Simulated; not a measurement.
The cost of calculations on BeY2AlBO7

The system is a periodic cell of composition BeY2AlBO7. A run at the r²SCAN level (24 atoms, 5×3×3 k mesh) finished in 1.8 min, on 1 thread of an Intel Xeon Platinum 8259CL (Cascade Lake).

Cell: 24 atoms, space group P2_1, edges of 4.755, 7.379 and 7.386 Å, angles of 90°, 90.3° and 90°, 10.80 Å³ per atom. Single points with forces, stress, populations and field gradients, run with an electronic-structure code. Settings: a 5×3×3 k mesh; no spin polarisation. Each one ran with 1 thread of an Intel Xeon Platinum 8259CL (Cascade Lake).

Method  Basis        Gap (eV)  Pressure (GPa)  Largest force (eV/Å)  Wall time
PBE     PAW, 420 eV  5.11      −1.1            0.151                 57 s
r²SCAN  PAW, 500 eV  5.66      −5.1            0.281                 1.8 min

No cost ratio is given, since the runs differ in settings.

The r²SCAN run was launched with:
    dft run input.yaml --threads 1 --pin off --max-ram 2560MiB --backend cpu --events-out ev --progress --plain --runs-dir out

Each time is the wall time of a single run on a shared host, where other jobs can slow it. The program was a development build of December 2026, and later builds may differ in speed. Gaps are read on the k mesh, which can miss the band edges. The results hold for the settings shown, and need not be converged.
